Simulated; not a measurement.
# GaGe127: results and run times by method

The system is a supercell of composition GaGe127 with a charge of −2 per cell. A run at the r²SCAN level (128 atoms, 1×1×1 shifted k mesh) needed 31 s, on one NVIDIA GB200 GPU and 8 threads of an Arm Neoverse V2. Every run below took under a minute.

Cell: 128 atoms, edges of 16.053 Å, angles of 60°, 22.85 Å³ per atom. Single point with forces, populations and analysis of states, computed with an electronic-structure code. Settings: plane waves to 500 eV with PAW; a 1×1×1 shifted k mesh; spin-polarised; symmetry off. r²SCAN took 31 s on one NVIDIA GB200 GPU and 8 threads of an Arm Neoverse V2. Result: gap 0.04 eV, largest force 0.067 eV/Å, net moment 0.79 μB.

Starting cell: 128 atoms, edges of 16.053 Å, angles of 60°, 22.85 Å³ per atom. Its atoms' positions may differ from those above. Relaxation of the atoms, computed with an electronic-structure code. Further output: populations. Settings: plane waves to 420 eV with PAW; a 1×1×1 shifted k mesh; spin-polarised; symmetry off. PBEsol took 14 s on one NVIDIA GB200 GPU and 8 threads of an Arm Neoverse V2. Result: no gap.

The r²SCAN run was launched with `dft run in.yaml --threads 8 --pin off --max-ram 118750MiB --runs-dir r --events-out ev --progress --plain --backend cuda --devices 0, --max-vram 170GiB`.

Times are wall-clock times, each measured once on a shared host, where other jobs can slow it. Other jobs may have used the GPU too. The program was a development build of December 2026, and later builds may differ in speed. With spin, its times can include a search for a lower state. Gaps lie between the cell's highest filled and lowest empty level on the k mesh. The 1×1×1 mesh is coarse, and a denser one would cost more. Some runs may not have reached the lowest state. The results hold for the settings shown, and need not be converged.
